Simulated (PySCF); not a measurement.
# The cost of calculations on C2H5F5OSi2

C2H5F5OSi2 (SMILES FC(F)[SiH2]O[SiH2]C(F)(F)F) has 15 atoms, and is taken here as neutral and with spin multiplicity 1. An NMR calculation at the ωB97X-D/pcSseg-1 level (209 basis functions) took 40 s in PySCF, on 1 thread of an Intel Xeon Platinum 8581C (Emerald Rapids). Every run below took under a minute.

Neighbour distances include: Si–O 1.65 to 1.66 Å, Si–C 1.91 to 1.93 Å, C–F 1.33 to 1.42 Å, Si–H 1.44 to 1.45 Å. NMR calculation, computed with PySCF 2.14.0 (with in-house routines). Settings: pcSseg-1 (209 functions); density fitting. ωB97X-D took 40 s on 1 thread of an Intel Xeon Platinum 8581C (Emerald Rapids). Result: mean C shielding 53.8 ppm, mean H shielding 26.65 ppm, HOMO–LUMO gap 12.32 eV.

Another geometry was used too. Neighbour distances include: Si–O 1.61 to 1.63 Å, Si–C 1.94 to 1.95 Å, C–F 1.35 to 1.37 Å, Si–H 1.45 to 1.46 Å. NMR calculation, run with PySCF 2.14.0 (with in-house routines). Settings: pcSseg-1 (209 functions); density fitting; continuum solvent, methanol. KT3 took 22 s on 1 thread of an Intel Xeon Platinum 8581C (Emerald Rapids). Result: mean C shielding 54.6 ppm, mean H shielding 26.35 ppm, HOMO–LUMO gap 5.85 eV.

Times are wall-clock times, each measured once on a shared host, where other jobs can slow it. The results hold for the settings shown, and need not be converged.
